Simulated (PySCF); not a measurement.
# Timings for C5H10BNSSi: KT2 and PBE0

C5H10BNSSi (SMILES [SiH3]S[BH2-][n+]1ccccc1) has 19 atoms, and is taken here as neutral and with spin multiplicity 1. An NMR calculation at the PBE0/pcSseg-1 level (217 basis functions) finished in 78 s in PySCF, on 1 thread of an Arm Neoverse N1. Every run below took under five minutes.

Neighbour distances include: Si–S 2.13 Å, B–S 1.91 Å, C–N 1.34 Å, B–N 1.62 Å. NMR calculations, computed with PySCF 2.14.0 (with in-house routines). Settings: pcSseg-1 (217 functions); density fitting. Each one ran with 1 thread of an Arm Neoverse N1.

| Method | Mean C shielding (ppm) | Mean H shielding (ppm) | HOMO–LUMO gap (eV) | Wall time | Notes |
| --- | --- | --- | --- | --- | --- |
| KT2 | 52.2 | 25.04 | 2.33 | 98 s |  |
| PBE0 | 40.8 | 24.95 | 5.14 | 78 s | continuum solvent, methanol |

No ratio is drawn from the two times, since the runs differ in settings.

Times are wall-clock times, each measured once on a host shared with other jobs, which makes it rough. Results belong to these settings; their convergence is not shown here.
